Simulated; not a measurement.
# The cost of calculations on Cu4H3

Cu4H3 has 7 atoms, and is taken here as neutral and with spin multiplicity 2. A run at the CCSD(T)/def2-SVP level (139 basis functions) needed 38 s, on 4 threads of an Intel Xeon 6975P-C (Granite Rapids), building on an earlier run.

Neighbour distances: Cu–Cu 2.34 to 2.91 Å, Cu–H 1.62 to 1.69 Å. Single points, run with an electronic-structure code. Settings: unrestricted; no search from other starts; started from an earlier run. Each one ran with 4 threads of an Intel Xeon 6975P-C (Granite Rapids).

| Method | Basis | Energy (hartree) | Correlation energy (hartree) | Dipole (D) | Wall time | Notes |
| --- | --- | --- | --- | --- | --- | --- |
| PBE-D4 | def2-TZVP (198 functions) | −6563.00452 | – | – | 2.5 s |  |
| B97M-V | def2-TZVP (198 functions) | −6562.60859 | – | – | 9.5 s |  |
| r²SCAN-D4 | def2-TZVP (198 functions) | −6563.92102 | – | – | 6.0 s |  |
| HF | def2-TZVP (198 functions) | −6557.46535 | – | – | 4.9 s |  |
| PBE0-D4 | def2-TZVP (198 functions) | −6562.97283 | – | 0.68 | 7.0 s | also forces |
| MP2 | def2-TZVP (198 functions) | −6559.28508 | −1.81973 | – | 5.5 s | 36 frozen orbitals |
| RPA@PBE | def2-TZVP (198 functions) | −6559.52810 | −2.26927 | – | 8.0 s | 36 frozen orbitals |
| CCSD(T) | def2-SVP (139 functions) | −6557.80926 | −1.26080 | – | 38 s | 36 frozen orbitals |

No ratio to PBE-D4/def2-TZVP is drawn for the higher levels, because of different settings or a start from an earlier run.

The CCSD(T)/def2-SVP run was launched with `dft run in.yaml --threads 4 --pin off --events-out ev --progress --plain --max-ram 4787MiB`.

Times are wall-clock times, each measured once on a shared host, where other jobs can slow it. The program was a development build of December 2026, and later builds may differ in speed. Results belong to these settings; their convergence is not shown here.
